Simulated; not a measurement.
What HF and PBE0 cost for GaSiNH8

GaSiNH8 has 11 atoms, and is taken here as neutral and with spin multiplicity 1. A geometry optimisation at the PBE0-D4/def2-SVP level (104 basis functions) took 70 s, on 2 threads of an Arm Neoverse V1. Every run below took under five minutes.

Neighbour distances at the start: Ga–N 1.88 Å, Ga–H 1.56 Å, Si–H 1.48 to 1.50 Å, N–H 1.01 Å. No bond of normal length joins GaNH4 and SiH4, which come within 2.28 Å. Geometry optimisation, computed with an electronic-structure code. Settings: def2-SVP (104 functions). PBE0-D4 took 70 s on 2 threads of an Arm Neoverse V1. Result: energy −2273.06249 hartree, dipole 1.07 D.

Neighbour distances at the start: Ga–N 1.89 Å, Ga–H 1.57 Å, Si–H 1.47 to 1.48 Å, N–H 1.00 Å. No bond of normal length joins GaNH4 and SiH4, which come within 2.28 Å. Geometry optimisation, run with an electronic-structure code. Settings: def2-SVP (104 functions). HF took 18 s on 2 threads of an Intel Xeon 6975P-C (Granite Rapids). Result: energy −2270.89349 hartree, dipole 0.90 D.

The PBE0-D4 run was launched with:
    dft run input.yaml --threads 2 --pin off --max-ram 3072MiB --backend cpu --events-out ev --progress --plain --runs-dir out

Times are wall-clock times, each measured once on a host shared with other jobs, which makes it rough. The times of the program are those of a development build of December 2026. Unless noted, its times include a search for a lower state from other starts. Results belong to these settings; their convergence is not shown here.
